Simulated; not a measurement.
# C3H12InN at 11 levels of theory: results, times and hardware

C3H12InN (SMILES [CH3][In-]([CH3])([CH3])[NH3+]) has 17 atoms, and is taken here as neutral and with spin multiplicity 1. A run at the CCSD(T)/def2-SVP level (142 basis functions) finished in 34 s, on 4 threads of an Arm Neoverse V1. Every run below took under a minute.

Neighbour distances: In–N 2.43 Å, In–C 2.18 Å, N–H 1.01 Å, C–H 1.09 Å. Single points, run with an electronic-structure code. Settings: core potential. Hardware for each run: 4 threads of an Arm Neoverse V1.

| Method | Basis | Energy (hartree) | Correlation energy (hartree) | HOMO–LUMO gap (eV) | Dipole (D) | Wall time | Notes |
| --- | --- | --- | --- | --- | --- | --- | --- |
| LDA | def2-TZVPP (342 functions) | −364.54719 | – | 4.42 | – | 2.4 s |  |
| revPBE-D4 | def2-TZVPP (342 functions) | −366.52901 | – | 4.35 | – | 3.8 s |  |
| B97M-V | def2-TZVPP (342 functions) | −366.50016 | – | 4.76 | – | 18 s |  |
| r²SCAN-D4 | def2-TZVPP (342 functions) | −366.46967 | – | 5.26 | 4.20 | 9.0 s | also forces |
| HSE06-D4 | def2-TZVPP (342 functions) | −366.28232 | – | 5.54 | – | 8.0 s |  |
| PBE0-D4 | def2-TZVPP (342 functions) | −366.29578 | – | 6.29 | – | 7.5 s |  |
| ωB97X-V | def2-TZVPP (342 functions) | −366.43500 | – | 10.33 | – | 18 s |  |
| B2PLYP | def2-TZVPP (342 functions) | −366.12529 | – | – | – | 13 s | 8 frozen orbitals |
| MP2 | def2-TZVPP (342 functions) | −365.40386 | −1.08681 | – | – | 8.5 s | 8 frozen orbitals |
| RPA@PBE | def2-TZVPP (342 functions) | −366.01364 | −1.75383 | – | – | 15 s | 8 frozen orbitals |
| CCSD(T) | def2-SVP (142 functions) | −364.93498 | −0.82616 | – | – | 34 s | 8 frozen orbitals |

With matching settings and hardware, B2PLYP/def2-TZVPP took about 5.2 times as long as LDA/def2-TZVPP, MP2/def2-TZVPP about 3.5 times and RPA@PBE/def2-TZVPP about 6.2 times. No ratio to LDA/def2-TZVPP is drawn for r²SCAN-D4/def2-TZVPP or CCSD(T)/def2-SVP, since the runs differ in settings.

The CCSD(T)/def2-SVP run was launched with `dft run in.yaml --threads 4 --pin off --events-out ev --progress --plain --max-ram 11315MiB`.

Times are wall-clock times, each measured once on a host shared with other jobs, which makes it rough. The program was a development build of December 2026, and later builds may differ in speed. Unless noted, its times include a search for a lower state from other starts. The results hold for the settings shown, and need not be converged.
